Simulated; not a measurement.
C7H21CuN3PS at 2 levels of theory: results, times and hardware

C7H21CuN3PS has 34 atoms, and is taken here with a charge of −1 and with spin multiplicity 2. A run at the PBE0-D4/def2-SVP level (312 basis functions) took 43 s, on 6 threads of an Intel Xeon at 2.7 GHz.

Neighbour distances include: Cu–S 2.14 Å, Cu–P 2.17 Å, P–N 1.70 to 1.73 Å, C–S 1.84 Å. Single points, run with an electronic-structure code. Settings: def2-SVP (312 functions); unrestricted; no search from other starts. Each one ran with 6 threads of an Intel Xeon at 2.7 GHz.

Method   Energy (hartree)  Wall time  Notes
PBE-D4   −2821.79534       30 s       started from an earlier run
PBE0-D4  −2821.91832       43 s

No ratio is drawn from the two times, since the runs differ in settings. The highest filled level lies above zero in at least one run, where the extra charge is then held only by the finite basis.

The PBE0-D4 run was launched with:
    dft run in.yaml --threads 6 --pin off --events-out ev --progress --plain --max-ram 7833MiB

Times are wall-clock times, each measured once on a host shared with other jobs, which makes it rough. The times of the program are those of a development build of December 2026. The results hold for the settings shown, and need not be converged.
